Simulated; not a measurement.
# The cost of calculations on GeSi2H

GeSi2H has 4 atoms, and is taken here with a charge of +1 and with spin multiplicity 3, which need not be its ground state. A run at the CCSDT(Q)/cc-pVDZ level (68 basis functions) needed 1.9 min, on 1 thread of an Arm Neoverse V1. Every run below took under five minutes.

Neighbour distances: Ge–Si 2.21 to 2.44 Å, Si–Si 2.32 Å, Si–H 1.49 Å. Single points, run with an electronic-structure code. Settings: cc-pVDZ (68 functions). Hardware for each run: 1 thread of an Arm Neoverse V1.

| Method | Energy (hartree) | Correlation energy (hartree) | Wall time | Notes |
| --- | --- | --- | --- | --- |
| BLYP | −2656.25717 | – | 9.5 s | unrestricted |
| PBE | −2655.59111 | – | 10 s | unrestricted |
| r²SCAN | −2656.12583 | – | 25 s | unrestricted |
| HF | −2653.43583 | – | 8.0 s | unrestricted |
| B3LYP | −2656.26953 | – | 6.5 s | unrestricted |
| PBE0 | −2655.68879 | – | 6.5 s | unrestricted |
| ωB97M-V | −2656.03467 | – | 28 s | unrestricted |
| B2PLYP | −2655.52383 | – | 7.5 s | 24 frozen orbitals; unrestricted |
| RPA@PBE | −2653.81939 | −0.41873 | 18 s | 24 frozen orbitals; unrestricted |
| SC-NEVPT2(10,10) | −2653.66417 | – | 35 s | frozen core; restricted open-shell |
| BCCD | −2653.69077 | −0.25495 | 39 s | 24 frozen orbitals; unrestricted |
| CCSD(T) | −2653.70808 | −0.27225 | 37 s | 24 frozen orbitals; unrestricted |
| CCSDT(Q) | −2653.71151 | −0.27568 | 1.9 min | 24 frozen orbitals; unrestricted |

No ratio to PBE is drawn for the higher levels, because of different settings or searches for a lower state. CCSDT(Q) lies 3.43 millihartree below CCSD(T).

The CCSDT(Q) run was launched with `dft run in.yaml --threads 1 --pin off --events-out ev --progress --plain --max-ram 2393MiB`.

Each time is the wall time of a single run on a host shared with other jobs, which makes it rough. The times of the program are those of a development build of December 2026. Unless noted, its times include a search for a lower state from other starts. The results hold for the settings shown, and need not be converged.
